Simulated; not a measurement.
The cost of calculations on SrCuSbN3

The system is a crystal of composition SrCuSbN3. A run at the r²SCAN level (6 atoms, 8×8×4 k mesh) needed 43 s, on 1 thread of an Arm Neoverse V2. Every run below took under five minutes.

Starting cell: 6 atoms, space group P4mm, edges of 3.876, 3.876 and 7.632 Å, angles of 90°, 19.11 Å³ per atom. Relaxation of cell and atoms, run with an electronic-structure code. Settings: plane waves to 420 eV with PAW; an 8×8×4 k mesh; no spin polarisation. PBE took 3.1 min on 1 thread of an Arm Neoverse V2. Result: relaxed volume 19.37 Å³/atom, no gap.

Another cell: 6 atoms, space group P4mm, edges of 3.913, 3.913 and 7.590 Å, angles of 90°, 19.37 Å³ per atom. Single point with forces and stress, computed with an electronic-structure code. Settings: plane waves to 500 eV with PAW; an 8×8×4 k mesh; no spin polarisation. r²SCAN took 43 s on 1 thread of an Arm Neoverse V2. Result: no gap, pressure −2.2 GPa, largest force 0.908 eV/Å.

The forces show that the atoms are well away from equilibrium.

The r²SCAN run was launched with:
    dft run input.yaml --threads 1 --pin off --max-ram 2560MiB --backend cpu --events-out ev --progress --plain --runs-dir out

Each time is the wall time of a single run on a host shared with other jobs, which makes it rough. The program was a development build of December 2026, and later builds may differ in speed. Results belong to these settings; their convergence is not shown here.
